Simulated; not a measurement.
# What PBE and CCSD(T) cost for BGeH5O

BGeH5O has 8 atoms, and is taken here as neutral and with spin multiplicity 1. A run at the CCSD(T)/def2-TZVPP level (180 basis functions) needed 73 s, on 2 threads of an Arm Neoverse V1.

Neighbour distances include: B–Ge 1.99 Å, B–O 1.30 Å, Ge–H 1.57 Å, O–H 0.96 Å. No bond of normal length joins BGeH3O and H2, which come within 3.14 Å. Single points, run with an electronic-structure code. Settings: def2-TZVPP (180 functions). Each run used 2 threads of an Arm Neoverse V1.
- PBE-D4: 1.9 s; energy −2179.63016 hartree
- r²SCAN-D4: 4.1 s; energy −2180.00465 hartree
- B3LYP-D4: 2.9 s; energy −2180.13695 hartree
- PBE0-D4: 2.9 s; energy −2179.68576 hartree, HOMO–LUMO gap 4.75 eV
- ωB97M-V: 9.5 s; energy −2179.90018 hartree
- CCSD(T) (11 frozen orbitals): 73 s; energy −2178.46869 hartree, correlation energy −0.66797 hartree

At the same numerical settings on the same kind of machine, r²SCAN-D4 took about 2.2 times as long as PBE-D4, ωB97M-V about 5.0 times and CCSD(T) about 38 times.

The CCSD(T) run was launched with `dft run in.yaml --threads 2 --pin off --events-out ev --progress --plain --max-ram 4352MiB`.

Each time is the wall time of a single run on a host shared with other jobs, which makes it rough. The program was a development build of December 2026, and later builds may differ in speed. Unless noted, its times include a search for a lower state from other starts. The results hold for the settings shown, and need not be converged.
